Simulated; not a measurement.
Sc3: results and run times by method

Sc3 has 3 atoms, and is taken here as neutral and with spin multiplicity 2. A run at the RPA@PBE/def2-TZVP level (135 basis functions) took 6.0 s, on 4 threads of an Arm Neoverse V2, building on an earlier run.

Neighbour distances: Sc–Sc 2.79 to 2.87 Å. Single points, computed with an electronic-structure code. Settings: def2-TZVP (135 functions); unrestricted; no search from other starts; started from an earlier run. Hardware for each run: 4 threads of an Arm Neoverse V2.

Method      Energy (hartree)  Correlation energy (hartree)  Dipole (D)  Wall time  Notes
BLYP-D4     −2281.99631       –                             –           9.5 s
PBE-D4      −2281.28219       –                             –           10 s
r²SCAN-D4   −2281.81219       –                             0.33        64 s       also forces
HF          −2279.13750       –                             –           19 s
B3LYP-D4    −2281.96152       –                             –           8.5 s
PBE0-D4     −2281.34084       –                             –           7.0 s
r²SCAN0-D4  −2281.75390       –                             –           28 s
RPA@PBE     −2280.34709       −1.42884                      –           6.0 s      15 frozen orbitals

No ratio to PBE-D4 is drawn for the higher levels, because of different settings or a start from an earlier run. ⟨S²⟩ of the unrestricted determinant reaches 3.65, against 0.75 for a pure spin state.

The RPA@PBE run was launched with:
    dft run in.yaml --threads 4 --pin off --events-out ev --progress --plain --max-ram 3916MiB

Each time is the wall time of a single run on a host shared with other jobs, which makes it rough. The times of the program are those of a development build of December 2026. Results belong to these settings; their convergence is not shown here.
